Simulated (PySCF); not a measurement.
# C3H3FO at 2 levels of theory: results, times and hardware

C3H3FO (SMILES CC(F)=C=O) has 8 atoms, and is taken here as neutral and with spin multiplicity 1. An NMR calculation at the PBE0/pcSseg-2 level (222 basis functions) finished in 10 s in PySCF, on 1 thread of an Intel Xeon 6975P-C (Granite Rapids). Every run below took under a minute.

Neighbour distances: C–F 1.37 Å, C–O 1.17 Å, C–C 1.30 to 1.50 Å, C–H 1.09 Å. NMR calculations, computed with PySCF 2.14.0 (with in-house routines). Settings: density fitting.

| Method | Basis | Mean C shielding (ppm) | Mean H shielding (ppm) | HOMO–LUMO gap (eV) | Wall time | Hardware |
| --- | --- | --- | --- | --- | --- | --- |
| KT3 | pcSseg-1 (100 functions) | 59.8 | 29.25 | 2.42 | 6.6 s | 1 thread, Intel Xeon Platinum 8259CL (Cascade Lake) |
| PBE0 | pcSseg-2 (222 functions) | 52.6 | 29.31 | 4.76 | 10 s | 1 thread, Intel Xeon 6975P-C (Granite Rapids) |

No cost ratio is given, since the runs differ in hardware and settings.

Each time is the wall time of a single run on a host shared with other jobs, which makes it rough. Results belong to these settings; their convergence is not shown here.
